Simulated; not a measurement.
How long does B2PLYP take for AlHO2?

AlHO2 has 4 atoms, and is taken here as neutral and with spin multiplicity 5, which need not be its ground state. A run at the B2PLYP/def2-QZVPP level (214 basis functions) finished in 2.4 min, on 1 thread of an Arm Neoverse V2.

Neighbour distances: Al–O 1.73 Å, Al–H 1.57 Å. Single points, computed with an electronic-structure code. Settings: def2-QZVPP (214 functions); unrestricted. Each run used 1 thread of an Arm Neoverse V2.

Method   Energy (hartree)  Wall time  Notes
BLYP     −393.26951        61 s
PBE      −392.97943        83 s
B97M-V   −393.15859        4.3 min
r²SCAN   −393.17235        3.2 min
HF       −392.08229        1.7 min
B3LYP    −393.28207        2.1 min
PBE0     −392.98046        81 s
ωB97M-V  −393.17756        4.4 min
B2PLYP   −393.04425        2.4 min    7 frozen orbitals

No ratio to PBE is drawn for the higher levels, because of searches for a lower state.

The B2PLYP run was launched with:
    dft run in.yaml --threads 1 --pin off --events-out ev --progress --plain --max-ram 2393MiB

Each time is the wall time of a single run on a host shared with other jobs, which makes it rough. The program was a development build of December 2026, and later builds may differ in speed. Unless noted, its times include a search for a lower state from other starts. Results belong to these settings; their convergence is not shown here.
